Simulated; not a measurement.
# How long does HSE06 take for HfSi23O48?

The system is a supercell of composition HfSi23O48 with a charge of −1 per cell. A relaxation of the atoms at the HSE06 level (72 atoms, 1×1×1 shifted k mesh) finished in 52 s, on one NVIDIA GB200 GPU and 8 threads of an Arm Neoverse V2. Every run below took under a minute.

Starting cell: 72 atoms, edges of 9.902, 9.902 and 10.886 Å, angles of 90°, 90° and 120°, 12.84 Å³ per atom. Relaxation of the atoms, computed with an electronic-structure code. Further output: populations and analysis of states. Settings: plane waves to 420 eV with PAW; a 1×1×1 shifted k mesh; spin-polarised; symmetry off. HSE06 took 52 s on one NVIDIA GB200 GPU and 8 threads of an Arm Neoverse V2. Result: gap 2.04 eV, net moment 1.00 μB.

Starting cell: 72 atoms, edges of 9.902, 9.902 and 10.886 Å, angles of 90°, 90° and 120°, 12.84 Å³ per atom. Its atoms' positions may differ from those above. Relaxation of the atoms, run with an electronic-structure code. Further output: populations. Settings: plane waves to 420 eV with PAW; a 1×1×1 shifted k mesh; spin-polarised; symmetry off. PBEsol took 17 s on one NVIDIA GB200 GPU and 8 threads of an Arm Neoverse V2. Result: gap 0.87 eV, net moment 1.00 μB.

The HSE06 run was launched with `dft run in.yaml --threads 8 --pin off --max-ram 118750MiB --runs-dir r --events-out ev --progress --plain --backend cuda --devices 0, --max-vram 170GiB`.

Each time is the wall time of a single run on a shared host, where other jobs can slow it. Other jobs may have used the GPU too. The program was a development build of December 2026, and later builds may differ in speed. With spin, its times can include a search for a lower state. Gaps lie between the cell's highest filled and lowest empty level on the k mesh. The 1×1×1 mesh is coarse, and a denser one would cost more. The results hold for the settings shown, and need not be converged.
